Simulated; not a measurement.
# Timings for CH5ClNSi: LDA, CCSD(T) and more

CH5ClNSi (SMILES CN[SiH]Cl) has 9 atoms, and is taken here as neutral and with spin multiplicity 2. A run at the CCSD(T)/def2-TZVPP level (216 basis functions) needed 3.3 min, on 4 threads of an Arm Neoverse V2.

Neighbour distances include: Si–Cl 2.08 Å, Si–N 1.71 Å, C–N 1.45 Å, Si–H 1.49 Å. Single points, computed with an electronic-structure code. Settings: unrestricted. Each one ran with 4 threads of an Arm Neoverse V2.

| Method | Basis | Energy (hartree) | Correlation energy (hartree) | Dipole (D) | Wall time | Notes |
| --- | --- | --- | --- | --- | --- | --- |
| LDA | def2-TZVPP (216 functions) | −842.15903 | – | – | 1.3 s |  |
| revPBE-D4 | def2-TZVPP (216 functions) | −845.49177 | – | – | 2.4 s |  |
| B97M-V | def2-TZVPP (216 functions) | −845.44015 | – | – | 11 s |  |
| r²SCAN-D4 | def2-TZVPP (216 functions) | −845.53571 | – | 2.68 | 6.5 s | also forces |
| BHLYP-D4 | def2-TZVPP (216 functions) | −845.59637 | – | – | 4.1 s |  |
| HSE06-D4 | def2-TZVPP (216 functions) | −845.24452 | – | – | 3.9 s |  |
| PBE0-D4 | def2-TZVPP (216 functions) | −845.26457 | – | – | 3.6 s |  |
| PBE-QIDH | def2-TZVPP (216 functions) | −845.07541 | – | – | 4.6 s | 12 frozen orbitals |
| MP2 | def2-QZVPP (404 functions) | −844.51627 | −0.73113 | – | 18 s | 12 frozen orbitals |
| RPA@PBE | def2-TZVPP (216 functions) | −844.85556 | −1.14901 | – | 6.5 s | 12 frozen orbitals |
| CCSD(T) | def2-TZVPP (216 functions) | −844.51056 | −0.75236 | – | 3.3 min | 12 frozen orbitals |

No ratio to LDA/def2-TZVPP is drawn for the higher levels, because of different settings or searches for a lower state.

The CCSD(T)/def2-TZVPP run was launched with `dft run in.yaml --threads 4 --pin off --events-out ev --progress --plain --max-ram 10444MiB`.

Times are wall-clock times, each measured once on a host shared with other jobs, which makes it rough. The program was a development build of December 2026, and later builds may differ in speed. Unless noted, its times include a search for a lower state from other starts. Results belong to these settings; their convergence is not shown here.
